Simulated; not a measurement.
# What PBE and PBE0 cost for CoH6O3F3

CoH6O3F3 has 13 atoms, and is taken here with a charge of −1 and with spin multiplicity 2. A run at the PBE0-D4/def2-TZVPD level (342 basis functions) finished in 77 s, on 4 threads of an Intel Xeon Platinum 8488C (Sapphire Rapids). Every run below took under five minutes.

Neighbour distances: Co–F 1.78 to 1.85 Å, Co–O 1.92 to 1.96 Å, O–H 0.97 to 0.99 Å. Single points, computed with an electronic-structure code. Settings: def2-TZVPD (342 functions); unrestricted; no search from other starts. Each one ran with 4 threads of an Intel Xeon Platinum 8488C (Sapphire Rapids).
- PBE-D4 (started from an earlier run): 25 s; energy −1911.24810 hartree
- r²SCAN-D4 (started from an earlier run): 47 s; energy −1911.76329 hartree
- PBE0-D4: 77 s; energy −1911.23366 hartree

No ratio to PBE-D4 is drawn for r²SCAN-D4 or PBE0-D4, because of different settings or a start from an earlier run. The highest filled level lies above zero in at least one run, where the extra charge is then held only by the finite basis. ⟨S²⟩ of the unrestricted determinant reaches 1.10, against 0.75 for a pure spin state.

The PBE0-D4 run was launched with `dft run in.yaml --threads 4 --pin off --events-out ev --progress --plain --max-ram 8704MiB`.

Times are wall-clock times, each measured once on a host shared with other jobs, which makes it rough. The times of the program are those of a development build of December 2026. The results hold for the settings shown, and need not be converged.
